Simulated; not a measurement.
# What LDA and CCSD(T) cost for CH3NO2Zn

CH3NO2Zn has 8 atoms, and is taken here as neutral and with spin multiplicity 1. A run at the CCSD(T)/def2-TZVPP level (230 basis functions) took 3.1 min, on 4 threads of an Arm Neoverse V1.

Neighbour distances include: Zn–O 2.23 Å, Zn–N 1.93 Å, Zn–C 2.41 Å, C–O 1.25 to 1.33 Å. Single points, run with an electronic-structure code. Hardware for each run: 4 threads of an Arm Neoverse V1.

| Method | Basis | Energy (hartree) | Correlation energy (hartree) | HOMO–LUMO gap (eV) | Dipole (D) | Wall time | Notes |
| --- | --- | --- | --- | --- | --- | --- | --- |
| LDA | def2-TZVPP (230 functions) | −2019.91146 | – | 5.34 | – | 1.4 s |  |
| BLYP-D4 | def2-TZVPP (230 functions) | −2024.70585 | – | 5.24 | – | 2.3 s |  |
| B97M-V | def2-TZVPP (230 functions) | −2024.25003 | – | 5.80 | – | 9.5 s |  |
| r²SCAN-D4 | def2-TZVPP (230 functions) | −2024.52603 | – | 6.02 | 1.87 | 6.0 s | also forces |
| BHLYP-D4 | def2-TZVPP (230 functions) | −2024.49107 | – | 9.48 | – | 3.6 s |  |
| HSE06-D4 | def2-TZVPP (230 functions) | −2024.13467 | – | 6.77 | – | 3.6 s |  |
| PBE0-D4 | def2-TZVPP (230 functions) | −2024.14788 | – | 7.53 | – | 3.5 s |  |
| B2PLYP | def2-TZVPP (230 functions) | −2024.20877 | – | – | – | 6.5 s | 13 frozen orbitals |
| MP2 | def2-QZVPP (418 functions) | −2023.23191 | −1.43317 | – | – | 20 s | 13 frozen orbitals |
| RPA@PBE | def2-TZVPP (230 functions) | −2023.56079 | −1.90623 | – | – | 6.0 s | 13 frozen orbitals |
| CCSD(T) | def2-TZVPP (230 functions) | −2023.09175 | −1.34591 | – | – | 3.1 min | 13 frozen orbitals |

On like hardware and at like settings, B2PLYP/def2-TZVPP took about 4.8 times as long as LDA/def2-TZVPP, RPA@PBE/def2-TZVPP about 4.5 times and CCSD(T)/def2-TZVPP about 140 times. No ratio to LDA/def2-TZVPP is drawn for r²SCAN-D4/def2-TZVPP or MP2/def2-QZVPP, since the runs differ in settings.

The CCSD(T)/def2-TZVPP run was launched with `dft run in.yaml --threads 4 --pin off --events-out ev --progress --plain --max-ram 10444MiB`.

Times are wall-clock times, each measured once on a shared host, where other jobs can slow it. The program was a development build of December 2026, and later builds may differ in speed. Unless noted, its times include a search for a lower state from other starts. Results belong to these settings; their convergence is not shown here.
